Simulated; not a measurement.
# The cost of calculations on C7H7NS

C7H7NS (SMILES CCc1sccc1C#N) has 16 atoms, and is taken here as neutral and with spin multiplicity 1. A run at the CCSD(T)/def2-SVP level (165 basis functions) took 75 s, on 4 threads of an Arm Neoverse V1. Every run below took under five minutes.

Neighbour distances: C–S 1.72 to 1.73 Å, C–N 1.17 Å, C–C 1.37 to 1.53 Å, C–H 1.09 to 1.10 Å. Single points, computed with an electronic-structure code. Each one ran with 4 threads of an Arm Neoverse V1.

| Method | Basis | Energy (hartree) | Correlation energy (hartree) | Wall time | Notes |
| --- | --- | --- | --- | --- | --- |
| MP2 | def2-TZVPP (388 functions) | −722.73184 | −1.49006 | 19 s | 13 frozen orbitals |
| CCSD(T) | def2-SVP (165 functions) | −722.06915 | −1.32743 | 75 s | 13 frozen orbitals |

No ratio is drawn from the two times, since the runs differ in settings.

Another geometry was used too. Neighbour distances: C–S 1.72 to 1.73 Å, C–N 1.15 Å, C–C 1.35 to 1.53 Å, C–H 1.07 to 1.09 Å. Single point, run with an electronic-structure code. Settings: def2-SVP (165 functions); no search from other starts. r²SCAN-D4 took 2.9 s on 4 threads of an Arm Neoverse V1. Result: energy −723.30322 hartree.

The CCSD(T)/def2-SVP run was launched with `dft run input.yaml --threads 4 --pin off --max-ram 7830MiB --events-out events.jsonl --progress --plain --runs-dir runs`.

Each time is the wall time of a single run on a shared host, where other jobs can slow it. The times of the program are those of a development build of December 2026. Unless noted, its times include a search for a lower state from other starts. Results belong to these settings; their convergence is not shown here.
